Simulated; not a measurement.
# Cu2Ga at 2 levels of theory: results, times and hardware

The system is a crystal of composition Cu2Ga. A relaxation of cell and atoms at the r²SCAN level (6 atoms, 12×12×8 k mesh) finished in 7.5 min, on 1 thread of an Arm Neoverse V1. Every run below took under ten minutes.

Starting cell: 6 atoms, space group P6_3/mmc, edges of 4.267, 4.267 and 5.110 Å, angles of 90°, 90° and 120°, 13.43 Å³ per atom. Relaxation of cell and atoms, run with an electronic-structure code. Settings: plane waves to 500 eV with PAW; a 12×12×8 k mesh; no spin polarisation. r²SCAN took 7.5 min on 1 thread of an Arm Neoverse V1. Result: relaxed volume 12.57 Å³/atom, no gap.

Starting cell: 6 atoms, space group P6_3/mmc, edges of 4.226, 4.226 and 5.189 Å, angles of 90°, 90° and 120°, 13.38 Å³ per atom. Relaxation of cell and atoms, computed with an electronic-structure code. Settings: plane waves to 420 eV with PAW; a 12×12×8 k mesh; no spin polarisation. PBE took 4.9 min on 1 thread of an Intel Xeon at 2.5 GHz (Skylake/Cascade Lake). Result: relaxed volume 13.14 Å³/atom, no gap.

The r²SCAN run was launched with `dft run input.yaml --threads 1 --pin off --max-ram 2560MiB --backend cpu --events-out ev --progress --plain --runs-dir out`.

Times are wall-clock times, each measured once on a shared host, where other jobs can slow it. The program was a development build of December 2026, and later builds may differ in speed. Results belong to these settings; their convergence is not shown here.
